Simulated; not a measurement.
# How long does r²SCAN take for BSnSiH3?

BSnSiH3 has 6 atoms, and is taken here as neutral and with spin multiplicity 1. A run at the r²SCAN-D4/def2-SVP level (73 basis functions) needed 1.2 s, on 2 threads of an Arm Neoverse V1.

Neighbour distances: B–Sn 2.17 Å, B–Si 1.88 Å, Si–H 1.48 Å, B–H 1.19 Å. Single points, computed with an electronic-structure code. Each one ran with 2 threads of an Arm Neoverse V1.

| Method | Basis | Energy (hartree) | Wall time | Notes |
| --- | --- | --- | --- | --- |
| r²SCAN-D4 | def2-SVP (73 functions) | −530.28766 | 1.2 s | no search from other starts; core potential |
| HF | STO-3G (44 functions) | −6274.84778 | 0.32 s |  |

No ratio is drawn from the two times, since the runs differ in settings.

The r²SCAN-D4/def2-SVP run was launched with `dft run input.yaml --threads 2 --pin off --max-ram 4350MiB --events-out events.jsonl --progress --plain --runs-dir runs`.

Times are wall-clock times, each measured once on a shared host, where other jobs can slow it. The times of the program are those of a development build of December 2026. Unless noted, its times include a search for a lower state from other starts. The results hold for the settings shown, and need not be converged.
